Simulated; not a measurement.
# C2H7ClGeO: results and run times by method

C2H7ClGeO (SMILES C[O][GeH]([CH3])[Cl]) has 12 atoms, and is taken here as neutral and with spin multiplicity 3, which need not be its ground state. A run at the PBE0/def2-SVPD level (184 basis functions) finished in 50 s, on 2 threads of an Intel Xeon at 2.7 GHz. Every run below took under a minute.

Neighbour distances include: Ge–Cl 2.19 Å, Ge–O 1.79 Å, Ge–C 1.95 Å, C–O 1.42 Å. Single point, computed with an electronic-structure code. Settings: def2-SVPD (184 functions); unrestricted. PBE0 took 50 s on 2 threads of an Intel Xeon at 2.7 GHz. Result: energy −2691.57882 hartree.

Another geometry was used too. Neighbour distances include: Ge–Cl 2.12 Å, Ge–O 1.76 Å, Ge–C 1.99 Å, C–O 1.41 Å. Single point, computed with an electronic-structure code. Settings: def2-SVP (127 functions); unrestricted; no search from other starts. r²SCAN-D4 took 6.6 s on 2 threads of an Intel Xeon at 2.7 GHz. Result: energy −2692.01658 hartree.

The PBE0/def2-SVPD run was launched with `dft run input.yaml --threads 2 --pin off --max-ram 4350MiB --events-out events.jsonl --progress --plain --runs-dir runs`.

Times are wall-clock times, each measured once on a host shared with other jobs, which makes it rough. The program was a development build of December 2026, and later builds may differ in speed. Unless noted, its times include a search for a lower state from other starts. Results belong to these settings; their convergence is not shown here.
